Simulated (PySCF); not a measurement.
# Timings for C6H14OSi: KT2 and B3LYP

C6H14OSi (SMILES [SiH3]C1CCCOCC1) has 22 atoms, and is taken here as neutral and with spin multiplicity 1. A run at the B3LYP/def2-SVP level (186 basis functions) needed 14 s in PySCF, on 1 thread of an AMD EPYC 7B13 (Zen 3). Every run below took under a minute.

Neighbour distances include: Si–C 1.91 Å, C–O 1.41 Å, C–C 1.53 to 1.54 Å, Si–H 1.46 Å. Single point, computed with PySCF 2.14.0 (with in-house routines). Settings: def2-SVP (186 functions); density fitting; continuum solvent, dimethylsulfoxide. B3LYP took 14 s on 1 thread of an AMD EPYC 7B13 (Zen 3). Result: energy −601.46788 hartree, HOMO–LUMO gap 7.77 eV, dipole 1.76 D.

The geometry is the same as above. NMR calculation, computed with PySCF 2.14.0 (with in-house routines). Settings: pcSseg-1 (213 functions); density fitting; continuum solvent, dimethylsulfoxide. KT2 took 30 s on 1 thread of an AMD EPYC 7B13 (Zen 3). Result: mean C shielding 136.9 ppm, mean H shielding 28.79 ppm, HOMO–LUMO gap 5.77 eV.

Each time is the wall time of a single run on a host shared with other jobs, which makes it rough. Results belong to these settings; their convergence is not shown here.
